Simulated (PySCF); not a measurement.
# What ωB97X-D and PBE0 cost for C6H9F3S

C6H9F3S (SMILES FC(F)(F)C1CCSCC1) has 19 atoms, and is taken here as neutral and with spin multiplicity 1. A run at the PBE0/def2-SVP level (189 basis functions) needed 16 s in PySCF, on 1 thread of an Arm Neoverse V1. Every run below took under a minute.

Neighbour distances: C–S 1.82 Å, C–F 1.34 Å, C–C 1.52 to 1.54 Å, C–H 1.09 to 1.10 Å. NMR calculation, run with PySCF 2.14.0 (with in-house routines). Settings: 6-31G* (162 functions); density fitting. ωB97X-D took 35 s on 1 thread of an Arm Neoverse V1. Result: mean C shielding 150.8 ppm, mean H shielding 30.17 ppm, HOMO–LUMO gap 11.25 eV.

The geometry is the same as above. Single point, run with PySCF 2.14.0 (with in-house routines). Settings: def2-SVP (189 functions); density fitting. PBE0 took 16 s on 1 thread of an Arm Neoverse V1. Result: energy −930.58768 hartree, HOMO–LUMO gap 7.74 eV, dipole 1.35 D.

Times are wall-clock times, each measured once on a shared host, where other jobs can slow it. Results belong to these settings; their convergence is not shown here.
